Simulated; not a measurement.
# Timings for SnSi2H5: MP2 and CCSD(T)

SnSi2H5 (SMILES [SiH2]1[SiH2][SnH]1) has 8 atoms, and is taken here as neutral and with spin multiplicity 2. A run at the CCSD(T)/def2-SVP level (87 basis functions) needed 14 s, on 2 threads of an Arm Neoverse V2.

Neighbour distances: Sn–Si 2.59 Å, Si–Si 2.41 Å, Sn–H 1.75 Å, Si–H 1.49 Å. Single points, computed with an electronic-structure code. Settings: unrestricted; core potential. Each one ran with 2 threads of an Arm Neoverse V2.

| Method | Basis | Energy (hartree) | Correlation energy (hartree) | Wall time | Notes |
| --- | --- | --- | --- | --- | --- |
| MP2 | def2-TZVPP (204 functions) | −794.64103 | −0.55764 | 13 s | 14 frozen orbitals |
| CCSD(T) | def2-SVP (87 functions) | −794.23200 | −0.36056 | 14 s | 14 frozen orbitals |

No cost ratio is given, since the runs differ in settings.

The CCSD(T)/def2-SVP run was launched with `dft run input.yaml --threads 2 --pin off --max-ram 4350MiB --events-out events.jsonl --progress --plain --runs-dir runs`.

Each time is the wall time of a single run on a shared host, where other jobs can slow it. The program was a development build of December 2026, and later builds may differ in speed. Unless noted, its times include a search for a lower state from other starts. The results hold for the settings shown, and need not be converged.
